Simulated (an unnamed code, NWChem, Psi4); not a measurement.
# What PBE and CCSD(T) cost for NbH4

NbH4 has 5 atoms, and is taken here as neutral and with spin multiplicity 2. A run at the CCSD(T)/def2-TZVPP level (112 basis functions) finished in 3.0 s in the unnamed code, on 4 threads of an Intel Xeon Platinum 8488C (Sapphire Rapids), building on an earlier run.

Neighbour distances: Nb–H 1.76 Å. Single points, run with the unnamed code. Settings: unrestricted; core potential. Hardware for each run: 4 threads of an Intel Xeon Platinum 8488C (Sapphire Rapids).

| Method | Basis | Energy (hartree) | Correlation energy (hartree) | Wall time | Notes |
| --- | --- | --- | --- | --- | --- |
| PBE-D4 | def2-TZVP (64 functions) | −59.25984 | – | 0.50 s | no search from other starts; started from an earlier run |
| revPBE-D4 | def2-TZVP (64 functions) | −59.31311 | – | 0.50 s | no search from other starts; started from an earlier run |
| B97M-V | def2-TZVP (64 functions) | −59.26570 | – | 3.3 s | no search from other starts; started from an earlier run |
| r²SCAN-D4 | def2-SVP (51 functions) | −59.25621 | – | 3.4 s | also forces |
| BHLYP-D4 | def2-TZVP (64 functions) | −59.14488 | – | 0.90 s | no search from other starts; started from an earlier run |
| CAM-B3LYP-D4 | def2-TZVP (64 functions) | −59.20334 | – | 1.1 s | no search from other starts; started from an earlier run |
| ωB97M-V | def2-TZVP (64 functions) | −59.13523 | – | 3.3 s | no search from other starts; started from an earlier run |
| B2PLYP | def2-TZVP (64 functions) | −59.12439 | – | 1.1 s | no frozen orbitals; no search from other starts; started from an earlier run |
| MP2 | def2-TZVP (64 functions) | −58.94607 | −0.35527 | 0.25 s | no frozen orbitals; no search from other starts; started from an earlier run |
| RPA@PBE | def2-TZVP (64 functions) | −59.16872 | −0.61235 | 0.60 s | no frozen orbitals; no search from other starts; started from an earlier run |
| CCSD(T) | def2-TZVPD (76 functions) | −58.99290 | −0.40133 | 1.3 s | no frozen orbitals; no search from other starts; started from an earlier run |
| CCSD(T) | def2-TZVPP (112 functions) | −59.07302 | −0.47748 | 3.0 s | no frozen orbitals; no search from other starts; started from an earlier run |

No ratio to PBE-D4/def2-TZVP is drawn for the higher levels, because of different settings or a start from an earlier run.

Another geometry was used too. Neighbour distances: Nb–H 1.75 Å. Single points, run with Psi4 1.11. Settings: unrestricted.

| Method | Basis | Energy (hartree) | Correlation energy (hartree) | Hardware | Notes |
| --- | --- | --- | --- | --- | --- |
| PBE | STO-3G (31 functions) | −3719.47502 | – | 1 thread, AMD EPYC 7R43 (Zen 3) |  |
| PBE0 | def2-SVP (51 functions) | −59.20924 | – | 1 thread, Intel Xeon 6975P-C (Granite Rapids) | core potential |
| MP2 | def2-SVPD (66 functions) | −58.87609 | −0.30318 | 1 thread, AMD EPYC 7R43 (Zen 3) | no frozen orbitals; density fitting; core potential; density fitting for correlation |

No ratio to PBE/STO-3G is drawn for PBE0/def2-SVP or MP2/def2-SVPD, since the runs differ in hardware or settings.

The geometry is the same as just above. Single points, run with NWChem 7.3.0. Settings: def2-SVP (51 functions); unrestricted; core potential. Each run used 1 thread of an Intel Xeon Platinum 8375C (Ice Lake).

| Method | Energy (hartree) | Notes |
| --- | --- | --- |
| PBE0 | −59.20981 | also forces |
| B2PLYP | −59.08410 |  |

No cost ratio is given, since the runs differ in settings.

The CCSD(T)/def2-TZVPP run was launched with `dft run in.yaml --threads 4 --pin off --events-out ev --progress --plain --max-ram 3916MiB`.

Times are wall-clock times, each measured once on a host shared with other jobs, which makes it rough. The times of the unnamed code are those of a development build of December 2026. Unless noted, its times include a search for a lower state from other starts. The results hold for the settings shown, and need not be converged.
